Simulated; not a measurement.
# What r²SCAN and CCSD(T) cost for AlBPF

AlBPF (SMILES F[B-]1=[P][Al]1) has 4 atoms, and is taken here with a charge of −1 and with spin multiplicity 2. A run at the CCSD(T)/def2-SVPD level (91 basis functions) needed 9.3 s, on 2 threads of an Intel Xeon Platinum 8375C (Ice Lake). Every run below took under ten seconds.

Neighbour distances: Al–P 2.41 Å, B–P 1.80 Å, Al–B 2.22 Å, B–F 1.37 Å. Single points, computed with an electronic-structure code. Settings: unrestricted. Each one ran with 2 threads of an Intel Xeon Platinum 8375C (Ice Lake).

| Method | Basis | Energy (hartree) | Correlation energy (hartree) | Wall time | Notes |
| --- | --- | --- | --- | --- | --- |
| PBE0 | def2-TZVPD (163 functions) | −708.24867 | – | 4.8 s | also forces |
| MP2 | def2-TZVPPD (173 functions) | −707.45311 | −0.55540 | 7.8 s | 12 frozen orbitals |
| CCSD(T) | def2-SVPD (91 functions) | −707.05083 | −0.49985 | 9.3 s | 12 frozen orbitals |

No ratio to PBE0/def2-TZVPD is drawn for MP2/def2-TZVPPD or CCSD(T)/def2-SVPD, since the runs differ in settings.

Another geometry was used too. Neighbour distances: Al–P 2.39 Å, B–P 1.78 Å, Al–B 2.13 Å, B–F 1.36 Å. Single point, run with an electronic-structure code. Settings: def2-SVPD (91 functions); unrestricted; no search from other starts. r²SCAN-D4 took 1.9 s on 2 threads of an Intel Xeon Platinum 8375C (Ice Lake). Result: energy −708.17180 hartree.

The highest filled level lies above zero in at least one run, where the extra charge is then held only by the finite basis.

The CCSD(T)/def2-SVPD run was launched with `dft run input.yaml --threads 2 --pin off --max-ram 4350MiB --events-out events.jsonl --progress --plain --runs-dir runs`.

Times are wall-clock times, each measured once on a shared host, where other jobs can slow it. The times of the program are those of a development build of December 2026. Unless noted, its times include a search for a lower state from other starts. The results hold for the settings shown, and need not be converged.
